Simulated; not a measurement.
# CuNH at 11 levels of theory: results, times and hardware

CuNH has 3 atoms, and is taken here with a charge of +1 and with spin multiplicity 1. A run at the CCSDT(Q)/def2-SVP level (50 basis functions) took 31 s, on 1 thread of an Arm Neoverse V1. Every run below took under five minutes.

Neighbour distances: Cu–N 1.81 Å, N–H 1.03 Å. Single points, computed with an electronic-structure code.

| Method | Basis | Energy (hartree) | Correlation energy (hartree) | Wall time | Hardware | Notes |
| --- | --- | --- | --- | --- | --- | --- |
| PBE | def2-SVP (50 functions) | −1694.86090 | – | 26 s | 1 thread, Arm Neoverse V1 | unrestricted |
| r²SCAN | def2-SVP (50 functions) | −1695.13411 | – | 57 s | 1 thread, Arm Neoverse V1 | unrestricted |
| HF | def2-SVP (50 functions) | −1693.34573 | – | 3.6 s | 1 thread, Arm Neoverse V1 | unrestricted |
| B3LYP | def2-SVP (50 functions) | −1695.21875 | – | 21 s | 1 thread, Arm Neoverse V1 | unrestricted |
| PBE0 | def2-SVP (50 functions) | −1694.86518 | – | 20 s | 1 thread, Arm Neoverse V1 | unrestricted |
| ωB97M-V | def2-SVP (50 functions) | −1695.05687 | – | 70 s | 1 thread, Arm Neoverse V1 | unrestricted |
| PBE-QIDH | def2-SVP (50 functions) | −1694.52068 | – | 11 s | 1 thread, Arm Neoverse V1 | 10 frozen orbitals; unrestricted |
| MP2 | def2-SVP (50 functions) | −1693.74415 | −0.39842 | 6.5 s | 1 thread, Arm Neoverse V1 | 10 frozen orbitals; unrestricted; also forces |
| RPA@PBE | def2-SVP (50 functions) | −1693.89303 | −0.61853 | 28 s | 1 thread, Arm Neoverse V1 | 10 frozen orbitals; unrestricted |
| CCSD(T) | def2-SVP (50 functions) | −1693.73077 | −0.43667 | 2.3 s | 1 thread, Arm Neoverse V1 | 10 frozen orbitals |
| CCSD(T) | def2-TZVPP (109 functions) | −1694.23153 | −0.63972 | 4.6 s | 1 × NVIDIA H100 + 2 threads, AMD EPYC 7R13 (Zen 3) | 10 frozen orbitals |
| CCSDT(Q) | def2-SVP (50 functions) | −1693.73449 | −0.44037 | 31 s | 1 thread, Arm Neoverse V1 | 10 frozen orbitals |

At the same numerical settings on the same kind of machine, CCSDT(Q)/def2-SVP took about 14 times as long as CCSD(T)/def2-SVP. ⟨S²⟩ of the unrestricted determinant reaches 0.99, against 0.00 for a pure spin state. CCSDT(Q)/def2-SVP lies 3.72 millihartree below CCSD(T)/def2-SVP. The T1 diagnostic reaches 0.066, so coupled cluster is less dependable here than usual.

The CCSDT(Q)/def2-SVP run was launched with `dft run in.yaml --threads 1 --pin off --events-out ev --progress --plain --max-ram 2393MiB`.

Times are wall-clock times, each measured once on a host shared with other jobs, which makes it rough. Other jobs may have used the GPU too. The times of the program are those of a development build of December 2026. Unless noted, its times include a search for a lower state from other starts. Results belong to these settings; their convergence is not shown here.
